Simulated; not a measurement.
# The cost of calculations on WO3F

WO3F has 5 atoms, and is taken here as neutral and with spin multiplicity 2. A run at the PBE0-D4/def2-TZVPD level (203 basis functions) took 14 s, on 4 threads of an Arm Neoverse V2, building on an earlier run. Every run below took under a minute.

Neighbour distances: W–F 1.92 Å, W–O 1.76 Å. Single points, run with an electronic-structure code. Settings: def2-TZVPD (203 functions); unrestricted; no search from other starts; core potential; started from an earlier run. Hardware for each run: 4 threads of an Arm Neoverse V2.

| Method | Energy (hartree) | Wall time |
| --- | --- | --- |
| PBE-D4 | −392.64299 | 3.6 s |
| r²SCAN-D4 | −392.79354 | 10 s |
| PBE0-D4 | −392.53061 | 14 s |

No ratio to PBE-D4 is drawn for r²SCAN-D4 or PBE0-D4, because of a start from an earlier run.

The PBE0-D4 run was launched with `dft run in.yaml --threads 4 --pin off --events-out ev --progress --plain --max-ram 3916MiB`.

Each time is the wall time of a single run on a shared host, where other jobs can slow it. The program was a development build of December 2026, and later builds may differ in speed. The results hold for the settings shown, and need not be converged.
